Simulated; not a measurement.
# SiNHOCl2F at 2 levels of theory: results, times and hardware

SiNHOCl2F has 7 atoms, and is taken here as neutral and with spin multiplicity 2. A run at the r²SCAN-D4/def2-SVP level (101 basis functions) finished in 2.3 s, on 2 threads of an Intel Xeon 6975P-C (Granite Rapids). Every run below took under ten seconds.

Neighbour distances include: Si–Cl 1.99 Å, Si–F 1.61 Å, Si–O 1.63 Å, N–O 1.23 Å. No bond of normal length joins HCl and SiNOClF, which come within 2.38 Å. Single points, computed with an electronic-structure code. Settings: unrestricted. Each run used 2 threads of an Intel Xeon 6975P-C (Granite Rapids).
- r²SCAN-D4 (def2-SVP, 101 functions; no search from other starts): 2.3 s; energy −1439.53183 hartree
- HF (STO-3G, 43 functions): 1.0 s; energy −1420.94031 hartree

No ratio is drawn from the two times, since the runs differ in settings. ⟨S²⟩ of the unrestricted determinant reaches 1.67, against 0.75 for a pure spin state.

The r²SCAN-D4/def2-SVP run was launched with `dft run input.yaml --threads 2 --pin off --max-ram 4350MiB --events-out events.jsonl --progress --plain --runs-dir runs`.

Times are wall-clock times, each measured once on a host shared with other jobs, which makes it rough. The times of the program are those of a development build of December 2026. Unless noted, its times include a search for a lower state from other starts. The results hold for the settings shown, and need not be converged.
